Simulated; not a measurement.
# Ca3Ga2P4: results and run times by method

The system is a crystal of composition Ca3Ga2P4. A run at the r²SCAN level (18 atoms, 4×4×5 k mesh) needed 3.9 min, on 1 thread of an Arm Neoverse V1. Every run below took under five minutes.

Cell: 18 atoms, space group C2/c, edges of 8.014, 8.014 and 6.447 Å, angles of 90.8°, 90.8° and 75.9°, 22.31 Å³ per atom. Single points with forces and stress, computed with an electronic-structure code. Settings: no spin polarisation.
- PBE (plane waves to 420 eV with PAW; 2×2×4 mesh): 50 s on 1 thread of an Arm Neoverse N1; gap 1.12 eV, pressure 1.0 GPa, largest force 0.214 eV/Å
- r²SCAN (plane waves to 500 eV with PAW; 4×4×5 mesh; also populations, fields on a grid and field gradients): 3.9 min on 1 thread of an Arm Neoverse V1; gap 1.34 eV, pressure −0.1 GPa, largest force 0.030 eV/Å

No ratio is drawn from the two times, since the runs differ in hardware and settings.

The r²SCAN run was launched with `dft run input.yaml --threads 1 --pin off --max-ram 2560MiB --backend cpu --events-out ev --progress --plain --runs-dir out`.

Times are wall-clock times, each measured once on a host shared with other jobs, which makes it rough. The program was a development build of December 2026, and later builds may differ in speed. Gaps are read on the k mesh, which can miss the band edges. Results belong to these settings; their convergence is not shown here.
